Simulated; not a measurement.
# LiBSi2H6: results and run times by method

LiBSi2H6 has 10 atoms, and is taken here as neutral and with spin multiplicity 1. A run at the CCSD(T)/def2-TZVPP level (218 basis functions) needed 53 s, on 2 threads of an Intel Xeon Platinum 8559C (Emerald Rapids).

Neighbour distances include: Si–Si 2.34 Å, B–Si 1.92 to 1.93 Å, Li–Si 2.43 Å, Li–B 2.11 Å. No bond of normal length joins LiBSi2H4 and H2, which come within 2.74 Å. Single points, computed with an electronic-structure code. Settings: def2-TZVPP (218 functions). Hardware for each run: 2 threads of an Intel Xeon Platinum 8559C (Emerald Rapids).
- PBE-D4: 2.8 s; energy −614.53537 hartree
- r²SCAN-D4: 4.4 s; energy −614.82387 hartree
- B3LYP-D4: 3.2 s; energy −614.96793 hartree
- PBE0-D4: 3.5 s; energy −614.60037 hartree, HOMO–LUMO gap 4.08 eV
- ωB97M-V: 11 s; energy −614.80943 hartree
- CCSD(T) (11 frozen orbitals): 53 s; energy −613.90950 hartree, correlation energy −0.51328 hartree

With matching settings and hardware, r²SCAN-D4 took about 1.6 times as long as PBE-D4, ωB97M-V about 3.8 times and CCSD(T) about 19 times.

The CCSD(T) run was launched with `dft run in.yaml --threads 2 --pin off --events-out ev --progress --plain --max-ram 4352MiB`.

Each time is the wall time of a single run on a host shared with other jobs, which makes it rough. The times of the program are those of a development build of December 2026. Unless noted, its times include a search for a lower state from other starts. Results belong to these settings; their convergence is not shown here.
